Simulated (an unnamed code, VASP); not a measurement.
WSeS: results and run times by method

The system is a sheet of composition WSeS. A run at the HSE06 level (3 atoms, 6×6×1 k mesh) finished in 13 s in the unnamed code, on 4 threads of an Arm Neoverse V2.

Cell: 3 atoms, edges of 3.189, 3.189 and 19.248 Å, angles of 90°, 90° and 120°. Single points with fields on a grid, computed with the unnamed code. Settings: no spin polarisation. Each run used 4 threads of an Arm Neoverse V2.

Method  Basis                         k mesh   Gap (eV)  Largest force (eV/Å)  Wall time  Notes
PBEsol  PAW (an earlier set), 420 eV  12×12×1  1.81      0.044                 2.8 s      also forces
r²SCAN  PAW (an earlier set), 500 eV  12×12×1  1.98      0.163                 5.7 s      also forces
HSE06   PAW (an earlier set), 420 eV  6×6×1    2.37      –                     13 s
PBE0    PAW (an earlier set), 420 eV  6×6×1    3.05      –                     13 s

No ratio to PBEsol is drawn for r²SCAN, HSE06 or PBE0, since the runs differ in settings.

The cell is the same as above. Single points with forces and stress, run with VASP 6.6.1. Settings: no spin polarisation.

Method  Basis                      k mesh   Gap (eV)  Largest force (eV/Å)  Hardware                                                 Notes
PBEsol  PAW (S, Se, W_sv), 400 eV  12×12×1  1.81      0.108                 1 MPI rank, Intel Xeon Platinum 8488C (Sapphire Rapids)  also fields on a grid
r²SCAN  PAW (S, Se, W_sv), 440 eV  12×12×1  1.97      0.179                 1 MPI rank, Intel Xeon 6975P-C (Granite Rapids)
HSE06   PAW (S, Se, W_sv), 400 eV  6×6×1    2.37      0.136                 1 MPI rank, virtual AMD Turin                            also fields on a grid

Another structure of this composition, at the start: 3 atoms, edges of 3.240, 3.240 and 17.200 Å, angles of 90°, 90° and 120°. Relaxations of the atoms and part of the cell, run with the unnamed code. Settings: a 12×12×1 k mesh; no spin polarisation. Each one ran with 4 threads of an Intel Xeon 6975P-C (Granite Rapids).

Method         Basis                         Gap (eV)  Wall time  Notes
PBEsol-D3(BJ)  PAW (an earlier set), 420 eV  1.79      14 s
r²SCAN         PAW (an earlier set), 500 eV  1.80      39 s       also fields on a grid

No cost ratio is given, since the runs differ in settings.

The HSE06 (unnamed code) run was launched with:
    dft run input.yaml --threads 4 --pin off --max-ram 10240MiB --backend cpu --events-out ev --progress --plain --runs-dir out

Each time is the wall time of a single run on a shared host, where other jobs can slow it. The times of the unnamed code are those of a development build of December 2026. Gaps are read on the k mesh, which can miss the band edges. The results hold for the settings shown, and need not be converged.
